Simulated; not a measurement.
What BLYP and CCSD(T) cost for GaN2H5

GaN2H5 (SMILES [NH2][GaH][NH2]) has 8 atoms, and is taken here as neutral and with spin multiplicity 1. A run at the CCSD(T)/def2-QZVPP level (353 basis functions) took 11 s, on one NVIDIA H100 GPU and 2 threads of an AMD EPYC 7R13 (Zen 3).

Neighbour distances: Ga–N 1.82 Å, Ga–H 1.55 Å, N–H 1.00 Å. Single points, computed with an electronic-structure code.

Method        Basis                       Energy (hartree)  Correlation energy (hartree)  HOMO–LUMO gap (eV)  Dipole (D)  Wall time  Hardware                                            Notes
BLYP-D4       def2-TZVPP (180 functions)  −2037.49198       –                             4.79                –           1.3 s      2 threads, AMD EPYC 7R13 (Zen 3)
revPBE-D4     def2-TZVPP (180 functions)  −2037.28907       –                             4.90                –           1.5 s      2 threads, AMD EPYC 7R13 (Zen 3)
B97M-V        def2-TZVPP (180 functions)  −2037.06371       –                             5.28                –           6.0 s      2 threads, AMD EPYC 7R13 (Zen 3)
r²SCAN-D4     def2-TZVPP (180 functions)  −2037.38176       –                             5.46                0.87        3.2 s      2 threads, AMD EPYC 7R13 (Zen 3)                    also forces
CAM-B3LYP-D4  def2-TZVPP (180 functions)  −2037.53004       –                             9.32                –           2.8 s      2 threads, AMD EPYC 7R13 (Zen 3)
HSE06-D4      def2-TZVPP (180 functions)  −2037.06633       –                             6.24                –           2.7 s      2 threads, AMD EPYC 7R13 (Zen 3)
PBE0-D4       def2-TZVPP (180 functions)  −2037.07316       –                             7.01                –           2.9 s      2 threads, AMD EPYC 7R13 (Zen 3)
PBE-QIDH      def2-TZVPP (180 functions)  −2036.72119       –                             –                   –           3.4 s      2 threads, AMD EPYC 7R13 (Zen 3)                    11 frozen orbitals
RPA@PBE       def2-TZVPP (180 functions)  −2036.15118       −1.05501                      –                   –           3.5 s      2 threads, AMD EPYC 7R13 (Zen 3)                    11 frozen orbitals
CCSD(T)       def2-TZVPP (180 functions)  −2035.85592       −0.70906                      –                   –           2.4 s      1 × NVIDIA H100 + 2 threads, AMD EPYC 7R13 (Zen 3)  11 frozen orbitals
CCSD(T)       def2-QZVPP (353 functions)  −2036.16378       −0.97001                      –                   –           11 s       1 × NVIDIA H100 + 2 threads, AMD EPYC 7R13 (Zen 3)  11 frozen orbitals

With matching settings and hardware, PBE-QIDH/def2-TZVPP took about 2.6 times as long as BLYP-D4/def2-TZVPP, and RPA@PBE/def2-TZVPP about 2.6 times. No ratio to BLYP-D4/def2-TZVPP is drawn for the other higher levels, because of different hardware or settings or possibly different loads on the hosts.

The CCSD(T)/def2-QZVPP run was launched with:
    dft run in.yaml --threads 2 --pin off --events-out ev --progress --plain --max-ram 22528MiB --backend cuda --devices 0, --max-vram 18GiB

Times are wall-clock times, each measured once on a host shared with other jobs, which makes it rough. Other jobs may have used the GPU too. The program was a development build of December 2026, and later builds may differ in speed. Unless noted, its times include a search for a lower state from other starts. The results hold for the settings shown, and need not be converged.
